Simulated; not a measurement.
# CH2AlCuGe at 2 levels of theory: results, times and hardware

CH2AlCuGe has 6 atoms, and is taken here as neutral and with spin multiplicity 3, which need not be its ground state. A run at the r²SCAN-D4/def2-SVP level (105 basis functions) finished in 5.4 s, on 2 threads of an Arm Neoverse V2. Every run below took under a minute.

Neighbour distances include: Al–Ge 2.58 Å, Cu–Al 2.39 Å, Ge–C 1.92 Å, Cu–C 2.06 Å. Single points, run with an electronic-structure code. Settings: unrestricted. Each one ran with 2 threads of an Arm Neoverse V2.

| Method | Basis | Energy (hartree) | Wall time | Notes |
| --- | --- | --- | --- | --- |
| r²SCAN-D4 | def2-SVP (105 functions) | −3998.51413 | 5.4 s | no search from other starts |
| HF | STO-3G (52 functions) | −3949.73558 | 21 s |  |

No ratio is drawn from the two times, since the runs differ in settings. ⟨S²⟩ of the unrestricted determinant reaches 3.47, against 2.00 for a pure spin state.

The r²SCAN-D4/def2-SVP run was launched with `dft run input.yaml --threads 2 --pin off --max-ram 4350MiB --events-out events.jsonl --progress --plain --runs-dir runs`.

Each time is the wall time of a single run on a host shared with other jobs, which makes it rough. The program was a development build of December 2026, and later builds may differ in speed. Unless noted, its times include a search for a lower state from other starts. Results belong to these settings; their convergence is not shown here.
